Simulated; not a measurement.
# Timings for AlHF: PBE, CCSD(T) and more

AlHF has 3 atoms, and is taken here as neutral and with spin multiplicity 4, which need not be its ground state. A run at the CCSD(T)/def2-QZVPP level (157 basis functions) took 16 s, on 4 threads of an Arm Neoverse N1.

Neighbour distances: Al–F 1.66 Å, Al–H 1.61 Å. Single points, run with an electronic-structure code.

| Method | Basis | Energy (hartree) | Correlation energy (hartree) | Wall time | Hardware | Notes |
| --- | --- | --- | --- | --- | --- | --- |
| PBE | 6-31G (24 functions) | −342.37858 | – | 1.1 s | 1 thread, AMD EPYC 7R13 (Zen 3) | unrestricted |
| r²SCAN | 6-31G (24 functions) | −342.54653 | – | 2.3 s | 1 thread, AMD EPYC 7R13 (Zen 3) | unrestricted |
| HF | 6-31G (24 functions) | −341.70913 | – | 0.19 s | 1 thread, AMD EPYC 7R13 (Zen 3) | unrestricted |
| B3LYP | 6-31G (24 functions) | −342.62410 | – | 0.79 s | 1 thread, AMD EPYC 7R13 (Zen 3) | unrestricted |
| PBE0 | 6-31G (24 functions) | −342.39640 | – | 0.79 s | 1 thread, AMD EPYC 7R13 (Zen 3) | unrestricted |
| ωB97M-V | 6-31G (24 functions) | −342.54444 | – | 3.2 s | 1 thread, AMD EPYC 7R13 (Zen 3) | unrestricted |
| B2PLYP | 6-31G (24 functions) | −342.38347 | – | 0.65 s | 1 thread, AMD EPYC 7R13 (Zen 3) | 6 frozen orbitals; unrestricted |
| RPA@PBE | 6-31G (24 functions) | −341.91989 | −0.25357 | 1.7 s | 1 thread, AMD EPYC 7R13 (Zen 3) | 6 frozen orbitals; unrestricted |
| CCSD(T) | 6-31G (24 functions) | −341.85101 | −0.14187 | 1.6 s | 1 thread, AMD EPYC 7R13 (Zen 3) | 6 frozen orbitals; unrestricted |
| CCSD(T) | def2-QZVPP (157 functions) | −342.18256 | −0.32749 | 16 s | 4 threads, Arm Neoverse N1 | 6 frozen orbitals; unrestricted |
| CCSDT(Q) | 6-31G (24 functions) | −341.85189 | −0.14275 | 5.0 s | 1 thread, AMD EPYC 7R13 (Zen 3) | 6 frozen orbitals; unrestricted |
| CCSDTQ | 6-31G (24 functions) | −341.85180 | −0.14265 | 39 s | 1 × NVIDIA H100 + 2 threads, AMD EPYC 7R13 (Zen 3) | 6 frozen orbitals; unrestricted |
| full CI | 6-31G (24 functions) | −341.85177 | – | 26 s | 1 × NVIDIA H100 + 2 threads, AMD EPYC 7R13 (Zen 3) | 6 frozen orbitals; restricted open-shell |

No ratio to PBE/6-31G is drawn for the higher levels, because of different hardware or settings or searches for a lower state. CCSDTQ/6-31G lies 0.79 millihartree below CCSD(T)/6-31G.

The CCSD(T)/def2-QZVPP run was launched with `dft run in.yaml --threads 4 --pin off --events-out ev --progress --plain --max-ram 9574MiB`.

Times are wall-clock times, each measured once on a host shared with other jobs, which makes it rough. Other jobs may have used the GPU too. The program was a development build of December 2026, and later builds may differ in speed. Unless noted, its times include a search for a lower state from other starts. Results belong to these settings; their convergence is not shown here.
